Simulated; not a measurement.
# The cost of calculations on C3H5F2In

C3H5F2In (SMILES C=C[CH2][In]([F])[F]) has 11 atoms, and is taken here as neutral and with spin multiplicity 3, which need not be its ground state. A run at the r²SCAN-D4/def2-SVP level (121 basis functions) finished in 6.3 s, on 2 threads of an Arm Neoverse V1.

Neighbour distances: In–F 2.01 to 2.02 Å, In–C 2.34 Å, C–C 1.33 to 1.45 Å, C–H 1.08 to 1.09 Å. Single point, run with an electronic-structure code. Settings: def2-SVP (121 functions); unrestricted; no search from other starts; core potential. r²SCAN-D4 took 6.3 s on 2 threads of an Arm Neoverse V1. Result: energy −506.72913 hartree.

Another geometry was used too. Neighbour distances: In–F 1.94 Å, In–C 2.14 Å, C–C 1.32 to 1.49 Å, C–H 1.08 to 1.09 Å. Single point, computed with an electronic-structure code. Settings: def2-TZVPD (292 functions); unrestricted; core potential. SVWN5 took 17 s on 4 threads of an Intel Xeon Platinum 8488C (Sapphire Rapids). Result: energy −504.47566 hartree.

The r²SCAN-D4/def2-SVP run was launched with `dft run input.yaml --threads 2 --pin off --max-ram 5220MiB --events-out events.jsonl --progress --plain --runs-dir runs`.

Each time is the wall time of a single run on a host shared with other jobs, which makes it rough. The times of the program are those of a development build of December 2026. Unless noted, its times include a search for a lower state from other starts. The results hold for the settings shown, and need not be converged.
